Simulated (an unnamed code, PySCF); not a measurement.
Timings for C4H4BBrF2: r²SCAN and more

C4H4BBrF2 (SMILES FB(F)CC1=C(Br)C1) has 12 atoms, and is taken here as neutral and with spin multiplicity 1.

Neighbour distances include: C–Br 1.85 Å, B–F 1.31 Å, C–C 1.30 to 1.52 Å, B–C 1.59 Å. Single points, run with the unnamed code. Each one ran with 4 threads of an Arm Neoverse V2.

Method     Basis                     Energy (hartree)  Wall time  Notes
r²SCAN-D4  def2-SVP (150 functions)  −2952.76918       2.5 s      no search from other starts
HF         STO-3G (57 functions)     −2917.09796       0.26 s

No ratio is drawn from the two times, since the runs differ in settings.

Neighbour distances include: C–Br 1.85 Å, B–F 1.31 Å, C–C 1.30 to 1.52 Å, B–C 1.59 Å. NMR calculation with field gradients and fields on a grid, computed with PySCF 2.14.0 (with in-house routines). Settings: pcSseg-1 (180 functions); density fitting; PBE0. Result: mean C shielding 115.9 ppm, mean H shielding 29.68 ppm, HOMO–LUMO gap 6.35 eV.

The r²SCAN-D4/def2-SVP run was launched with:
    dft run input.yaml --threads 4 --pin off --max-ram 7830MiB --events-out events.jsonl --progress --plain --runs-dir runs

Times are wall-clock times, each measured once on a shared host, where other jobs can slow it. The times of the unnamed code are those of a development build of December 2026. Unless noted, its times include a search for a lower state from other starts. Results belong to these settings; their convergence is not shown here.
